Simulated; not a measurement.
How long does CCSD(T) take for GaH2TeCl2?

GaH2TeCl2 (SMILES [Cl][Ga]([Cl])[TeH2+]) has 6 atoms, and is taken here with a charge of +1 and with spin multiplicity 1. A run at the CCSD(T)/def2-SVP level (104 basis functions) needed 7.8 s, on 2 threads of an Intel Xeon Platinum 8375C (Ice Lake). Every run below took under ten seconds.

Neighbour distances: Ga–Te 2.69 Å, Ga–Cl 2.09 Å, Te–H 1.67 Å. Single points, run with an electronic-structure code. Settings: core potential. Each run used 2 threads of an Intel Xeon Platinum 8375C (Ice Lake).

Method   Basis                       Energy (hartree)  Correlation energy (hartree)  HOMO–LUMO gap (eV)  Wall time  Notes
PBE0     def2-TZVPD (223 functions)  −3113.80303       –                             6.31                9.0 s      also forces
MP2      def2-TZVPP (210 functions)  −3111.35537       −1.05068                      –                   5.4 s      23 frozen orbitals
CCSD(T)  def2-SVP (104 functions)    −3110.36589       −0.64023                      –                   7.8 s      23 frozen orbitals

No ratio to PBE0/def2-TZVPD is drawn for MP2/def2-TZVPP or CCSD(T)/def2-SVP, since the runs differ in settings.

Another geometry was used too. Neighbour distances: Ga–Te 2.81 Å, Ga–Cl 2.07 Å, Te–H 1.63 Å. Single point, run with an electronic-structure code. Settings: def2-SVP (104 functions); no search from other starts; core potential. r²SCAN-D4 took 1.9 s on 2 threads of an Intel Xeon Platinum 8375C (Ice Lake). Result: energy −3113.81050 hartree.

The CCSD(T)/def2-SVP run was launched with:
    dft run input.yaml --threads 2 --pin off --max-ram 4350MiB --events-out events.jsonl --progress --plain --runs-dir runs

Times are wall-clock times, each measured once on a host shared with other jobs, which makes it rough. The times of the program are those of a development build of December 2026. Unless noted, its times include a search for a lower state from other starts. The results hold for the settings shown, and need not be converged.
